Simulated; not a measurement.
What r²SCAN and PBE0 cost for C3H9O

C3H9O has 13 atoms, and is taken here as neutral and with spin multiplicity 2. A run at the PBE0-D4/def2-SVP level (101 basis functions) needed 8.9 s, on 1 thread of an Arm Neoverse V2. Every run below took under ten seconds.

Neighbour distances: C–O 1.46 Å, C–H 1.10 Å. Single point with forces, run with an electronic-structure code. Settings: def2-SVP (101 functions); unrestricted. PBE0-D4 took 8.9 s on 1 thread of an Arm Neoverse V2. Result: energy −194.37000 hartree, dipole 0.10 D.

Another geometry was used too. Neighbour distances: C–O 1.47 Å, C–H 1.10 Å. Single point with forces, run with an electronic-structure code. Settings: def2-SVP (101 functions); unrestricted. r²SCAN-D4 took 9.6 s on 1 thread of an Arm Neoverse V2. Result: energy −194.48031 hartree, dipole 0.07 D.

The PBE0-D4 run was launched with:
    dft run input.yaml --threads 1 --pin off --max-ram 2560MiB --backend cpu --events-out ev --progress --plain --runs-dir out

Each time is the wall time of a single run on a host shared with other jobs, which makes it rough. The program was a development build of December 2026, and later builds may differ in speed. Unless noted, its times include a search for a lower state from other starts. The results hold for the settings shown, and need not be converged.
